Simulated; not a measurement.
What PBE and CCSD(T) cost for C2H7AlS

C2H7AlS has 11 atoms, and is taken here as neutral and with spin multiplicity 1. A run at the CCSD(T)/def2-TZVPP level (244 basis functions) took 85 s, on 4 threads of an Intel Xeon at 2.5 GHz. Every run below took under five minutes.

Neighbour distances include: Al–S 2.19 Å, Al–C 1.96 Å, C–C 1.53 Å, S–H 1.34 Å. The geometry need not be a minimum. Single points, computed with an electronic-structure code. Each one ran with 4 threads of an Intel Xeon at 2.5 GHz.

Method     Basis                       Energy (hartree)  Correlation energy (hartree)  HOMO–LUMO gap (eV)  Wall time  Notes
BLYP-D4    def2-TZVPP (244 functions)  −721.09986        –                             –                   4.3 s
PBE-D4     def2-TZVPP (244 functions)  −720.71446        –                             –                   4.0 s
B97M-V     def2-TZVPP (244 functions)  −720.98398        –                             –                   13 s
r²SCAN-D4  def2-TZVPP (244 functions)  −721.03237        –                             –                   6.5 s
HF         STO-3G (35 functions)       −711.12509        –                             –                   0.30 s
B3LYP-D4   def2-TZVPP (244 functions)  −721.19887        –                             –                   4.6 s
PBE0-D4    def2-TZVPP (244 functions)  −720.78819        –                             6.65                6.0 s
ωB97M-V    def2-TZVPP (244 functions)  −721.04312        –                             –                   11 s
B2PLYP     def2-TZVPP (244 functions)  −720.81281        –                             –                   8.5 s      12 frozen orbitals
MP2        def2-QZVPP (464 functions)  −720.03361        −0.65707                      –                   35 s       12 frozen orbitals
RPA@PBE    def2-TZVPP (244 functions)  −720.38597        −1.07658                      –                   7.0 s      12 frozen orbitals
CCSD(T)    def2-TZVPP (244 functions)  −720.04868        −0.69425                      –                   85 s       12 frozen orbitals

On like hardware and at like settings, B2PLYP/def2-TZVPP took about 2.1 times as long as PBE-D4/def2-TZVPP, RPA@PBE/def2-TZVPP about 1.8 times and CCSD(T)/def2-TZVPP about 21 times. No ratio to PBE-D4/def2-TZVPP is drawn for MP2/def2-QZVPP, since the runs differ in settings.

The CCSD(T)/def2-TZVPP run was launched with:
    dft run in.yaml --threads 4 --pin off --events-out ev --progress --plain --max-ram 9574MiB

Times are wall-clock times, each measured once on a shared host, where other jobs can slow it. The program was a development build of December 2026, and later builds may differ in speed. Unless noted, its times include a search for a lower state from other starts. The results hold for the settings shown, and need not be converged.
